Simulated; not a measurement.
C2H4F2Sn at 2 levels of theory: results, times and hardware

C2H4F2Sn (SMILES C[C](F)(F)[SnH]) has 9 atoms, and is taken here as neutral and with spin multiplicity 1. A run at the r²SCAN-D4/def2-SVP level (102 basis functions) finished in 2.0 s, on 2 threads of an Arm Neoverse V1.

Neighbour distances include: Sn–C 2.35 Å, C–F 1.38 Å, C–C 1.52 Å, Sn–H 1.80 Å. Single points, computed with an electronic-structure code. Hardware for each run: 2 threads of an Arm Neoverse V1.

Method     Basis                     Energy (hartree)  Wall time  Notes
r²SCAN-D4  def2-SVP (102 functions)  −492.29253        2.0 s      no search from other starts; core potential
HF         STO-3G (51 functions)     −6236.45469       0.42 s

No ratio is drawn from the two times, since the runs differ in settings.

The r²SCAN-D4/def2-SVP run was launched with:
    dft run input.yaml --threads 2 --pin off --max-ram 4350MiB --events-out events.jsonl --progress --plain --runs-dir runs

Times are wall-clock times, each measured once on a host shared with other jobs, which makes it rough. The times of the program are those of a development build of December 2026. Unless noted, its times include a search for a lower state from other starts. The results hold for the settings shown, and need not be converged.
